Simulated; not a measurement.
# How long does r²SCAN take for GeSiHSBr?

GeSiHSBr (SMILES [GeH]#[S]#[Si]Br) has 5 atoms, and is taken here as neutral and with spin multiplicity 1. A run at the r²SCAN-D4/def2-SVP level (105 basis functions) took 6.9 s, on 1 thread of an AMD EPYC (Zen 3). Every run below took under ten seconds.

Neighbour distances: Si–Br 2.26 Å, Ge–S 2.25 Å, Si–S 2.17 Å, Ge–H 1.65 Å. Single points, computed with an electronic-structure code. Each one ran with 1 thread of an AMD EPYC (Zen 3).
- r²SCAN-D4 (def2-SVP, 105 functions; no search from other starts): 6.9 s; energy −5338.63480 hartree, HOMO–LUMO gap 2.50 eV
- HF (STO-3G, 55 functions): 1.9 s; energy −5275.77885 hartree

No cost ratio is given, since the runs differ in settings.

The r²SCAN-D4/def2-SVP run was launched with `dft run input.yaml --threads 1 --pin off --max-ram 2610MiB --events-out events.jsonl --progress --plain --runs-dir runs`.

Each time is the wall time of a single run on a shared host, where other jobs can slow it. The times of the program are those of a development build of December 2026. Unless noted, its times include a search for a lower state from other starts. Results belong to these settings; their convergence is not shown here.
